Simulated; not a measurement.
# TiN2H5OCl: results and run times by method

TiN2H5OCl has 10 atoms, and is taken here with a charge of −1 and with spin multiplicity 2. A run at the r²SCAN0-D4/ANO-RCC-VTZP level (253 basis functions) needed 2.0 min, on 4 threads of an Intel Xeon Platinum 8488C (Sapphire Rapids).

Neighbour distances include: Ti–Cl 2.14 Å, Ti–O 1.71 Å, Ti–N 1.79 to 1.80 Å, O–H 0.92 Å. The geometry need not be a minimum. Single point with forces, run with an electronic-structure code. Settings: ANO-RCC-VTZP (253 functions); unrestricted. r²SCAN0-D4 took 2.0 min on 4 threads of an Intel Xeon Platinum 8488C (Sapphire Rapids). Result: energy −1503.36116 hartree.

Another geometry was used too. Neighbour distances include: Ti–Cl 2.30 Å, Ti–O 1.72 Å, Ti–N 1.84 Å, O–H 0.96 Å. The geometry need not be a minimum. Single point, computed with an electronic-structure code. Settings: ANO-RCC-VTZP (253 functions); restricted open-shell. SVWN5 took 21 s on 4 threads of an Intel Xeon Platinum 8488C (Sapphire Rapids). Result: energy −1498.63478 hartree.

The r²SCAN0-D4 run was launched with `dft run in.yaml --threads 4 --pin off --events-out ev --progress --plain --max-ram 10444MiB`.

Each time is the wall time of a single run on a host shared with other jobs, which makes it rough. The times of the program are those of a development build of December 2026. Unless noted, its times include a search for a lower state from other starts. The results hold for the settings shown, and need not be converged.
